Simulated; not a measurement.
# SnSi2N4: results and run times by method

The system is a crystal of composition SnSi2N4. A relaxation of cell and atoms at the r²SCAN+rVV10 level (7 atoms, 4×4×6 k mesh) took 27 s, on 4 threads of an Arm Neoverse V1. Every run below took under five minutes.

Starting cell: 7 atoms, space group P-42m, edges of 5.049, 5.049 and 3.608 Å, angles of 90°, 13.14 Å³ per atom. Relaxation of cell and atoms, run with an electronic-structure code. Settings: plane waves to 500 eV with PAW; a 4×4×6 k mesh; no spin polarisation. r²SCAN+rVV10 took 27 s on 4 threads of an Arm Neoverse V1. Result: relaxed volume 13.07 Å³/atom, gap 0.37 eV.

Starting cell: 7 atoms, space group P1, edges of 5.073, 5.056 and 3.588 Å, angles of 89.3°, 88.1° and 90.9°, 13.14 Å³ per atom. Relaxation of cell and atoms, run with an electronic-structure code. Settings: plane waves to 420 eV with PAW; a 4×4×6 k mesh; no spin polarisation. PBEsol took 75 s on 4 threads of an Arm Neoverse V1. Result: relaxed volume 11.64 Å³/atom, gap 1.70 eV.

The r²SCAN+rVV10 run was launched with `dft run input.yaml --threads 4 --pin off --max-ram 4608MiB --backend cpu --events-out ev --progress --plain --runs-dir out`.

Each time is the wall time of a single run on a shared host, where other jobs can slow it. The program was a development build of December 2026, and later builds may differ in speed. Gaps are read on the k mesh, which can miss the band edges. Results belong to these settings; their convergence is not shown here.
